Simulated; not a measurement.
# Y5Ge3C: results and run times by method

The system is a crystal of composition Y5Ge3C. A run at the r²SCAN level (18 atoms, 5×5×5 k mesh) took 2.4 min, on 1 thread of an Arm Neoverse V1. Every run below took under five minutes.

Cell: 18 atoms, space group P6_3/mcm, edges of 8.488, 8.488 and 6.505 Å, angles of 90°, 90° and 120°, 22.55 Å³ per atom. Single points with forces, stress, populations and field gradients, computed with an electronic-structure code. Settings: a 5×5×5 k mesh; no spin polarisation. Each one ran with 1 thread of an Arm Neoverse V1.

| Method | Basis | Gap (eV) | Pressure (GPa) | Largest force (eV/Å) | Wall time |
| --- | --- | --- | --- | --- | --- |
| PBE | PAW, 420 eV | none | 0.3 | 0.038 | 69 s |
| r²SCAN | PAW, 500 eV | none | 0.0 | 0.044 | 2.4 min |

No ratio is drawn from the two times, since the runs differ in settings.

The r²SCAN run was launched with `dft run input.yaml --threads 1 --pin off --max-ram 2560MiB --backend cpu --events-out ev --progress --plain --runs-dir out`.

Each time is the wall time of a single run on a shared host, where other jobs can slow it. The program was a development build of December 2026, and later builds may differ in speed. The results hold for the settings shown, and need not be converged.
